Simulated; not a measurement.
# The cost of calculations on BSi2H4Cl

BSi2H4Cl (SMILES [SiH2+][BH-]=[SiH]Cl) has 8 atoms, and is taken here as neutral and with spin multiplicity 3, which need not be its ground state. A run at the PBE0/def2-TZVPD level (205 basis functions) needed 12 s, on 1 thread of an Intel Xeon 6975P-C (Granite Rapids).

Neighbour distances: Si–Cl 2.07 Å, B–Si 1.87 to 1.88 Å, Si–H 1.48 to 1.49 Å, B–H 1.19 Å. Single point, computed with an electronic-structure code. Settings: def2-TZVPD (205 functions); unrestricted. PBE0 took 12 s on 1 thread of an Intel Xeon 6975P-C (Granite Rapids). Result: energy −1065.96529 hartree.

Another geometry was used too. Neighbour distances: Si–Cl 2.07 Å, B–Si 1.86 to 1.87 Å, Si–H 1.47 to 1.48 Å, B–H 1.18 Å. Single point, run with an electronic-structure code. Settings: def2-SVP (88 functions); unrestricted; no search from other starts. r²SCAN-D4 took 2.8 s on 1 thread of an Intel Xeon 6975P-C (Granite Rapids). Result: energy −1065.91816 hartree.

The PBE0/def2-TZVPD run was launched with `dft run input.yaml --threads 1 --pin off --max-ram 2610MiB --events-out events.jsonl --progress --plain --runs-dir runs`.

Each time is the wall time of a single run on a host shared with other jobs, which makes it rough. The program was a development build of December 2026, and later builds may differ in speed. Unless noted, its times include a search for a lower state from other starts. Results belong to these settings; their convergence is not shown here.
